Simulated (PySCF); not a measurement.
# How long does ωB97X take for C5H6N2?

C5H6N2 has 13 atoms, and is taken here as neutral and with spin multiplicity 1. A run at the ωB97X-D3(BJ)/ma-def2-SVP level (156 basis functions) needed 7.0 s in PySCF, on 1 thread of an Arm Neoverse V2.

Neighbour distances: C–N 1.33 to 1.34 Å, C–C 1.38 to 1.43 Å, N–H 1.02 Å, C–H 1.09 Å. Single points, run with PySCF 2.14.0 (with in-house routines). Settings: density fitting. Each run used 1 thread of an Arm Neoverse V2.
- BP86 (def2-SVPD, 188 functions): 17 s; energy −303.44074 hartree, HOMO–LUMO gap 3.89 eV, dipole 4.53 D
- ωB97X-D3(BJ) (ma-def2-SVP, 156 functions): 7.0 s; energy −303.55646 hartree, HOMO–LUMO gap 10.12 eV, dipole 4.56 D

No ratio is drawn from the two times, since the runs differ in settings.

Each time is the wall time of a single run on a shared host, where other jobs can slow it. Results belong to these settings; their convergence is not shown here.
